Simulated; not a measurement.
# How long does r²SCAN take for C3H5GaMg?

C3H5GaMg has 10 atoms, and is taken here as neutral and with spin multiplicity 1. A run at the r²SCAN-D4/def2-SVP level (117 basis functions) needed 4.8 s, on 2 threads of an Intel Xeon at 2.5 GHz (Skylake/Cascade Lake).

Neighbour distances: Mg–Ga 2.60 Å, Ga–C 2.34 to 2.42 Å, C–C 1.40 Å, C–H 1.09 to 1.10 Å. Single points, run with an electronic-structure code. Hardware for each run: 2 threads of an Intel Xeon at 2.5 GHz (Skylake/Cascade Lake).

| Method | Basis | Energy (hartree) | HOMO–LUMO gap (eV) | Wall time | Notes |
| --- | --- | --- | --- | --- | --- |
| r²SCAN-D4 | def2-SVP (117 functions) | −2241.70044 | 2.26 | 4.8 s | no search from other starts |
| HF | STO-3G (47 functions) | −2212.94287 | – | 3.9 s |  |

No cost ratio is given, since the runs differ in settings.

The r²SCAN-D4/def2-SVP run was launched with `dft run input.yaml --threads 2 --pin off --max-ram 4350MiB --events-out events.jsonl --progress --plain --runs-dir runs`.

Each time is the wall time of a single run on a shared host, where other jobs can slow it. The times of the program are those of a development build of December 2026. Unless noted, its times include a search for a lower state from other starts. The results hold for the settings shown, and need not be converged.
